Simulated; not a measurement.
# CH5Sn2: results and run times by method

CH5Sn2 has 8 atoms, and is taken here with a charge of +1 and with spin multiplicity 1. A run at the r²SCAN-D4/def2-SVP level (91 basis functions) needed 0.89 s, on 2 threads of an Intel Xeon 6975P-C (Granite Rapids). Every run below took under ten seconds.

Neighbour distances: Sn–C 2.28 Å, Sn–H 2.00 Å, C–H 1.10 to 1.11 Å. No bond of normal length joins CH3Sn and SnH2, which come within 3.15 Å. Single points, computed with an electronic-structure code. Hardware for each run: 2 threads of an Intel Xeon 6975P-C (Granite Rapids).

| Method | Basis | Energy (hartree) | HOMO–LUMO gap (eV) | Wall time | Notes |
| --- | --- | --- | --- | --- | --- |
| r²SCAN-D4 | def2-SVP (91 functions) | −469.46291 | 1.22 | 0.89 s | no search from other starts; core potential |
| HF | STO-3G (64 functions) | −11966.58156 | – | 0.46 s |  |

No cost ratio is given, since the runs differ in settings.

The r²SCAN-D4/def2-SVP run was launched with `dft run input.yaml --threads 2 --pin off --max-ram 4350MiB --events-out events.jsonl --progress --plain --runs-dir runs`.

Times are wall-clock times, each measured once on a host shared with other jobs, which makes it rough. The times of the program are those of a development build of December 2026. Unless noted, its times include a search for a lower state from other starts. The results hold for the settings shown, and need not be converged.
